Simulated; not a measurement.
# Rb2SeBr6: results and run times by method

The system is a crystal of composition Rb2SeBr6. A run at the r²SCAN level (9 atoms, 4×4×4 k mesh) finished in 14 s, on 2 threads of an Arm Neoverse V1. Every run below took under a minute.

Cell: 9 atoms, space group Fm-3m, edges of 7.518 Å, angles of 60°, 33.38 Å³ per atom. Single points with forces, stress and bands on a path, computed with an electronic-structure code. Settings: a 4×4×4 k mesh; no spin polarisation. Hardware for each run: 2 threads of an Arm Neoverse V1.

| Method | Basis | Gap (eV) | Pressure (GPa) | Largest force (eV/Å) | Wall time |
| --- | --- | --- | --- | --- | --- |
| PBE | PAW, 420 eV | 1.69 | 0.9 | 0.078 | 6.2 s |
| r²SCAN | PAW, 500 eV | 1.95 | 0.0 | 0.001 | 14 s |

No ratio is drawn from the two times, since the runs differ in settings.

The r²SCAN run was launched with `dft run input.yaml --threads 2 --pin off --max-ram 3686MiB --backend cpu --events-out ev --progress --plain --runs-dir out`.

Each time is the wall time of a single run on a host shared with other jobs, which makes it rough. The program was a development build of December 2026, and later builds may differ in speed. Gaps are read on the k mesh, which can miss the band edges. Results belong to these settings; their convergence is not shown here.
